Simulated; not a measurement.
CH6BSi at 4 levels of theory: results, times and hardware

CH6BSi (SMILES B[SiH]C) has 9 atoms, and is taken here as neutral and with spin multiplicity 2. A run at the CCSD(T)/def2-SVP level (76 basis functions) finished in 7.2 s, on 1 thread of an Arm Neoverse V1.

Neighbour distances include: Si–C 1.88 Å, B–Si 1.93 Å, Si–H 1.50 Å, C–H 1.10 Å. Single points, computed with an electronic-structure code. Settings: unrestricted. Each one ran with 1 thread of an Arm Neoverse V1.

Method   Basis                       Energy (hartree)  Correlation energy (hartree)  Dipole (D)  Wall time  Notes
PBE0     def2-TZVPD (171 functions)  −355.81187        –                             2.14        9.3 s      also forces
MP2      def2-TZVPP (188 functions)  −355.34628        −0.39111                      –           5.1 s      7 frozen orbitals
CCSD(T)  def2-SVP (76 functions)     −355.16025        −0.37869                      –           7.2 s      7 frozen orbitals

No ratio to PBE0/def2-TZVPD is drawn for MP2/def2-TZVPP or CCSD(T)/def2-SVP, since the runs differ in settings.

Another geometry was used too. Neighbour distances include: Si–C 1.91 Å, B–Si 1.88 Å, Si–H 1.48 Å, C–H 1.09 Å. Single point, run with an electronic-structure code. Settings: def2-SVP (76 functions); unrestricted; no search from other starts. r²SCAN-D4 took 3.3 s on 1 thread of an Arm Neoverse V1. Result: energy −355.77582 hartree.

The CCSD(T)/def2-SVP run was launched with:
    dft run input.yaml --threads 1 --pin off --max-ram 2610MiB --events-out events.jsonl --progress --plain --runs-dir runs

Each time is the wall time of a single run on a host shared with other jobs, which makes it rough. The program was a development build of December 2026, and later builds may differ in speed. Unless noted, its times include a search for a lower state from other starts. The results hold for the settings shown, and need not be converged.
